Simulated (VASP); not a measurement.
# The cost of calculations on NaInN2H8F6

The system is a crystal of composition NaInN2H8F6. A run at the r²SCAN level (18 atoms, 5×5×5 k mesh) took 10 min in VASP, with 1 MPI rank on an Intel Xeon Platinum 8488C (Sapphire Rapids).

Cell: 18 atoms, space group Fm-3m, edges of 6.199 Å, angles of 60°, 9.36 Å³ per atom. Single points with forces, stress and field gradients, run with VASP 6.6.1. Settings: plane waves to 520 eV with PAW (F, H, In_d, N, Na_pv); a 5×5×5 k mesh; no spin polarisation. Hardware for each run: 1 MPI rank on an Intel Xeon Platinum 8488C (Sapphire Rapids).

| Method | Gap (eV) | Pressure (GPa) | Largest force (eV/Å) | Wall time |
| --- | --- | --- | --- | --- |
| PBE | 4.99 | −0.4 | 0.014 | 4.5 min |
| r²SCAN | 5.76 | −4.2 | 0.233 | 10 min |

With matching settings and hardware, r²SCAN took about 2.3 times as long as PBE. From PBE to r²SCAN the gap goes from 4.99 to 5.76 eV. The time of r²SCAN includes a first step with PBE, which took 2.3 min.

Each step of the r²SCAN run was launched with `mpirun -np 1 vasp_std > vasp.out`.

Each time is the wall time of a single run on a shared host, where other jobs can slow it. Gaps are read on the k mesh, which can miss the band edges. The results hold for the settings shown, and need not be converged.
